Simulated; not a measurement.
# Timings for Si3Te: PBE, CCSD(T) and more

Si3Te has 4 atoms, and is taken here as neutral and with spin multiplicity 1. A run at the CCSD(T)/def2-TZVPP level (176 basis functions) needed 35 s, on 4 threads of an Arm Neoverse V1, building on an earlier run. Every run below took under a minute.

Neighbour distances: Si–Te 2.58 to 2.85 Å, Si–Si 2.34 Å. Single points, run with an electronic-structure code. Settings: no search from other starts; core potential; started from an earlier run. Each run used 4 threads of an Arm Neoverse V1.
- PBE-D4 (def2-TZVP, 161 functions; also forces): 1.9 s; energy −1136.08971 hartree, HOMO–LUMO gap 1.66 eV, dipole 0.24 D
- r²SCAN-D4 (def2-TZVP, 161 functions): 3.9 s; energy −1136.53509 hartree, HOMO–LUMO gap 1.83 eV
- BHLYP-D4 (def2-TZVP, 161 functions): 3.0 s; energy −1136.44813 hartree, HOMO–LUMO gap 4.56 eV
- PBE0-D4 (def2-TZVP, 161 functions): 2.8 s; energy −1136.16782 hartree, HOMO–LUMO gap 3.12 eV
- ωB97M-V (def2-TZVP, 161 functions): 8.5 s; energy −1136.42486 hartree, HOMO–LUMO gap 6.63 eV
- CCSD(T) (def2-TZVPP, 176 functions; 19 frozen orbitals): 35 s; energy −1134.58379 hartree, correlation energy −0.81213 hartree

No ratio to PBE-D4/def2-TZVP is drawn for the higher levels, since the runs differ in settings.

The CCSD(T)/def2-TZVPP run was launched with `dft run in.yaml --threads 4 --pin off --events-out ev --progress --plain --max-ram 4787MiB`.

Each time is the wall time of a single run on a host shared with other jobs, which makes it rough. The program was a development build of December 2026, and later builds may differ in speed. The results hold for the settings shown, and need not be converged.
